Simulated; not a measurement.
# What LDA and PBE0 cost for CH5Cl2NOSi

CH5Cl2NOSi has 11 atoms, and is taken here as neutral and with spin multiplicity 1. A geometry optimisation at the PBE0-D4/def2-SVP level (121 basis functions) needed 91 s, on 2 threads of an Arm Neoverse V1. Every run below took under five minutes.

Neighbour distances at the start include: Si–Cl 2.13 Å, Si–O 1.68 Å, Si–N 1.82 Å, C–O 1.42 Å. Geometry optimisation, computed with an electronic-structure code. Settings: def2-SVP (121 functions). PBE0-D4 took 91 s on 2 threads of an Arm Neoverse V1. Result: energy −1380.04696 hartree, dipole 1.84 D.

Neighbour distances at the start include: Si–Cl 2.13 Å, Si–O 1.68 Å, Si–N 1.82 Å, C–O 1.42 Å. Geometry optimisation, computed with an electronic-structure code. Settings: 6-31G (76 functions). LDA took 86 s on 1 thread of an AMD EPYC 7R43 (Zen 3). Result: energy −1375.44301 hartree, dipole 4.63 D.

The PBE0-D4/def2-SVP run was launched with `dft run input.yaml --threads 2 --pin off --max-ram 3072MiB --backend cpu --events-out ev --progress --plain --runs-dir out`.

Each time is the wall time of a single run on a host shared with other jobs, which makes it rough. The program was a development build of December 2026, and later builds may differ in speed. Unless noted, its times include a search for a lower state from other starts. Results belong to these settings; their convergence is not shown here.
